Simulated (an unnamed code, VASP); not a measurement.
# BSi23HO48 at 3 levels of theory: results, times and hardware

The system is a supercell of composition BSi23HO48. A run at the HSE06 level (73 atoms, 1×1×1 shifted k mesh) needed 36 s in the unnamed code, on one NVIDIA H100 GPU and 2 threads of an AMD EPYC 7R13 (Zen 3).

Cell: 73 atoms, edges of 9.902, 9.902 and 10.886 Å, angles of 90°, 90° and 120°, 12.66 Å³ per atom. Single points with forces, populations and analysis of states, run with the unnamed code. Settings: a 1×1×1 shifted k mesh; no spin polarisation; symmetry off.

| Method | Basis | Gap (eV) | Largest force (eV/Å) | Wall time | Hardware |
| --- | --- | --- | --- | --- | --- |
| PBE | PAW, 420 eV | 6.44 | 0.275 | 4.0 s | 1 × NVIDIA H100 + 4 threads, AMD EPYC 7R13 (Zen 3) |
| r²SCAN | PAW, 500 eV | 7.10 | 0.574 | 5.5 s | 1 × NVIDIA H100 + 4 threads, AMD EPYC 7R13 (Zen 3) |
| HSE06 | PAW, 420 eV | 8.32 | 0.730 | 36 s | 1 × NVIDIA H100 + 2 threads, AMD EPYC 7R13 (Zen 3) |

No ratio to PBE is drawn for r²SCAN or HSE06, since the runs differ in hardware or settings. The gap is 1.88 eV wider with HSE06 than with PBE.

Another structure of this composition, at the start: 73 atoms, edges of 9.832, 9.832 and 10.818 Å, angles of 90°, 90° and 120°, 12.41 Å³ per atom. Relaxations of the atoms, run with the unnamed code. Settings: a 1×1×1 k mesh; no spin polarisation.

| Method | Basis | Gap (eV) | Wall time | Hardware |
| --- | --- | --- | --- | --- |
| PBE | PAW, 420 eV | 5.76 | 60 s | 8 threads, Arm Neoverse V2 |
| r²SCAN | PAW, 500 eV | 6.50 | 2.3 min | 8 threads, Intel Xeon Platinum 8488C (Sapphire Rapids) |

No cost ratio is given, since the runs differ in hardware and settings.

Another structure of this composition: 73 atoms, edges of 10.042, 10.042 and 11.019 Å, angles of 90°, 90° and 120°, 13.18 Å³ per atom. Single points with forces and stress, computed with VASP 6.6.1. Settings: a 1×1×1 k mesh; no spin polarisation.

| Method | Basis | Gap (eV) | Pressure (GPa) | Largest force (eV/Å) | Hardware | Notes |
| --- | --- | --- | --- | --- | --- | --- |
| PBE | PAW (B, H, O, Si), 520 eV | 5.50 | 0.0 | 0.085 | 1 MPI rank, AMD EPYC (Zen 5) |  |
| r²SCAN | PAW (B, H, O, Si), 580 eV | 6.12 | −5.2 | 0.401 | 1 MPI rank, AMD EPYC (Zen 5) |  |
| HSE06 | PAW (B, H, O, Si), 520 eV | 7.35 | −5.3 | 0.525 | 1 × NVIDIA H100 + 4 MPI ranks, AMD EPYC 7R13 (Zen 3) | PRECFOCK = Fast |

From PBE to HSE06 the gap goes from 5.50 to 7.35 eV.

The HSE06 (unnamed code) run was launched with `dft run in.yaml --threads 2 --pin off --max-ram 20900MiB --runs-dir r --events-out ev --progress --plain --backend cuda --devices 0, --max-vram 18GiB`.

Each time is the wall time of a single run on a host shared with other jobs, which makes it rough. Other jobs may have used the GPU too. The unnamed code was a development build of December 2026, and later builds may differ in speed. Gaps lie between the cell's highest filled and lowest empty level on the k mesh. The 1×1×1 mesh is coarse, and a denser one would cost more. Results belong to these settings; their convergence is not shown here.
